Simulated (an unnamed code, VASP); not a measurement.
Al2BiP: results and run times by method

The system is a crystal of composition Al2BiP. A run at the HSE06 level (4 atoms, 4×4×4 k mesh) finished in 66 min in VASP, with 1 MPI rank on an Intel Xeon.

Cell: 4 atoms, space group R3m, edges of 7.273 Å, angles of 33.3°, 25.85 Å³ per atom. Single points with forces and stress, computed with VASP 6.6.1. Settings: no spin polarisation.

Method  Basis                      k mesh  Gap (eV)  Pressure (GPa)  Largest force (eV/Å)  Wall time  Hardware                                 Notes
PBE     PAW (Al, Bi_d, P), 500 eV  8×8×8   none      1.4             0.124                 5.4 min    1 MPI rank, Intel Xeon
r²SCAN  PAW (Al, Bi_d, P), 550 eV  6×6×6   0.10      −0.5            0.012                 9.3 min    1 MPI rank, Intel Xeon
HSE06   PAW (Al, Bi_d, P), 400 eV  4×4×4   0.28      −0.4            0.048                 66 min     1 MPI rank, Intel Xeon
PBE0    PAW (Al, Bi_d, P), 400 eV  4×4×4   0.95      −0.5            0.050                 38 min     1 MPI rank, Intel Xeon (Emerald Rapids)  also fields on a grid

No ratio to PBE is drawn for r²SCAN, HSE06 or PBE0, since the runs differ in hardware or settings. The times of r²SCAN, HSE06 and PBE0 include a first step with PBE, which took 2.6 min, 36 s and 26 s.

The cell is the same as above. Single points with forces and stress, computed with the unnamed code. Settings: no spin polarisation.

Method  Basis        k mesh  Gap (eV)  Pressure (GPa)  Largest force (eV/Å)  Notes
PBE     PAW, 420 eV  8×8×8   none      1.4             0.126                 also bands on a path and fields on a grid
r²SCAN  PAW, 500 eV  6×6×6   0.10      0.0             0.004
HSE06   PAW, 420 eV  4×4×4   0.31      −0.2            0.056

No ratio to PBE is drawn for r²SCAN or HSE06, since the runs differ in hardware and settings.

Starting cell: 4 atoms, space group R3m, edges of 7.341 Å, angles of 33.2°, 26.47 Å³ per atom. Relaxation of cell and atoms, run with the unnamed code. Settings: plane waves to 500 eV with PAW; a 6×6×6 k mesh; no spin polarisation. r²SCAN result: relaxed volume 25.85 Å³/atom, gap 0.10 eV.

Each step of the HSE06 (VASP) run was launched with:
    mpirun -np 1 vasp_std > vasp.out

Times are wall-clock times, each measured once on a shared host, where other jobs can slow it. Gaps are read on the k mesh, which can miss the band edges. The results hold for the settings shown, and need not be converged.
